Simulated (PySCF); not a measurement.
# C7H7BFO2 at 2 levels of theory: results, times and hardware

C7H7BFO2 (SMILES O[BH-]1OCc2cccc(F)c21) has 18 atoms, and is taken here with a charge of −1 and with spin multiplicity 1. A run at the ωB97X-D3(BJ)/ma-def2-SVP level (233 basis functions) took 24 s in PySCF, on 1 thread of an Arm Neoverse V1. Every run below took under a minute.

Neighbour distances include: C–F 1.35 Å, C–O 1.38 Å, B–O 1.47 to 1.51 Å, C–C 1.39 to 1.51 Å. Single points, computed with PySCF 2.14.0 (with in-house routines). Settings: ma-def2-SVP (233 functions); density fitting. Hardware for each run: 1 thread of an Arm Neoverse V1.

| Method | Energy (hartree) | HOMO–LUMO gap (eV) | Wall time |
| --- | --- | --- | --- |
| LDA | −541.42252 | 3.42 | 42 s |
| ωB97X-D3(BJ) | −546.02423 | 8.82 | 24 s |

No ratio is drawn from the two times, because of possibly different loads on the hosts.

Times are wall-clock times, each measured once on a shared host, where other jobs can slow it. The results hold for the settings shown, and need not be converged.
